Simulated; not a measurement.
# CH3OSi: results and run times by method

CH3OSi has 6 atoms, and is taken here with a charge of −1 and with spin multiplicity 1. A run at the CCSD(T)/def2-TZVPPD level (176 basis functions) took 34 s, on 2 threads of an Arm Neoverse V1. Every run below took under five minutes.

Neighbour distances: Si–C 1.81 Å, C–O 1.37 Å, Si–H 1.51 to 1.53 Å, O–H 0.96 Å. Single points, computed with an electronic-structure code. Settings: def2-TZVPPD (176 functions). Each run used 2 threads of an Arm Neoverse V1.

| Method | Energy (hartree) | Correlation energy (hartree) | HOMO–LUMO gap (eV) | Wall time | Notes |
| --- | --- | --- | --- | --- | --- |
| PBE-D4 | −404.31426 | – | – | 1.8 s |  |
| r²SCAN-D4 | −404.49627 | – | – | 3.4 s |  |
| B3LYP-D4 | −404.61875 | – | – | 2.3 s |  |
| PBE0-D4 | −404.33312 | – | 3.55 | 2.2 s |  |
| ωB97M-V | −404.51915 | – | – | 8.0 s |  |
| CCSD(T) | −403.92174 | −0.58716 | – | 34 s | 7 frozen orbitals |

With matching settings and hardware, r²SCAN-D4 took about 1.9 times as long as PBE-D4, ωB97M-V about 4.4 times and CCSD(T) about 19 times. The highest filled level lies above zero in at least one run, where the extra charge is then held only by the finite basis.

Neighbour distances at the start: Si–C 1.77 Å, C–O 1.42 Å, Si–H 1.51 to 1.55 Å, O–H 0.97 Å. Geometry optimisations, computed with an electronic-structure code. Settings: def2-TZVPD (147 functions).

| Method | Energy (hartree) | Correlation energy (hartree) | Wall time | Hardware |
| --- | --- | --- | --- | --- |
| PBE0-D4 | −404.33154 | – | 1.7 min | 1 thread, AMD EPYC 7R43 (Zen 3) |
| MP2 | −403.85577 | −0.53624 | 54 s | 1 thread, Arm Neoverse V2 |

No cost ratio is given, since the runs differ in hardware.

The CCSD(T)/def2-TZVPPD run was launched with `dft run in.yaml --threads 2 --pin off --events-out ev --progress --plain --max-ram 4352MiB`.

Each time is the wall time of a single run on a shared host, where other jobs can slow it. The program was a development build of December 2026, and later builds may differ in speed. Unless noted, its times include a search for a lower state from other starts. Results belong to these settings; their convergence is not shown here.
